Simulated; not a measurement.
# How long does CCSD(T) take for B2SiNH5?

B2SiNH5 has 9 atoms, and is taken here as neutral and with spin multiplicity 1. A run at the CCSD(T)/def2-TZVPP level (205 basis functions) took 64 s, on 2 threads of an Arm Neoverse V2. Every run below took under five minutes.

Neighbour distances include: Si–N 1.74 Å, B–N 1.37 to 1.52 Å, B–B 1.86 Å, Si–H 1.53 Å. Single points, run with an electronic-structure code. Settings: def2-TZVPP (205 functions). Hardware for each run: 2 threads of an Arm Neoverse V2.

| Method | Energy (hartree) | Correlation energy (hartree) | HOMO–LUMO gap (eV) | Wall time | Notes |
| --- | --- | --- | --- | --- | --- |
| PBE-D4 | −396.67451 | – | – | 2.6 s |  |
| r²SCAN-D4 | −396.87928 | – | – | 5.5 s |  |
| B3LYP-D4 | −397.02464 | – | – | 3.3 s |  |
| PBE0-D4 | −396.71835 | – | 3.98 | 3.4 s |  |
| ωB97M-V | −396.90662 | – | – | 11 s |  |
| CCSD(T) | −396.28061 | −0.58981 | – | 64 s | 8 frozen orbitals |

With matching settings and hardware, r²SCAN-D4 took about 2.1 times as long as PBE-D4, ωB97M-V about 4.0 times and CCSD(T) about 25 times.

The CCSD(T) run was launched with `dft run in.yaml --threads 2 --pin off --events-out ev --progress --plain --max-ram 4352MiB`.

Each time is the wall time of a single run on a shared host, where other jobs can slow it. The times of the program are those of a development build of December 2026. Unless noted, its times include a search for a lower state from other starts. Results belong to these settings; their convergence is not shown here.
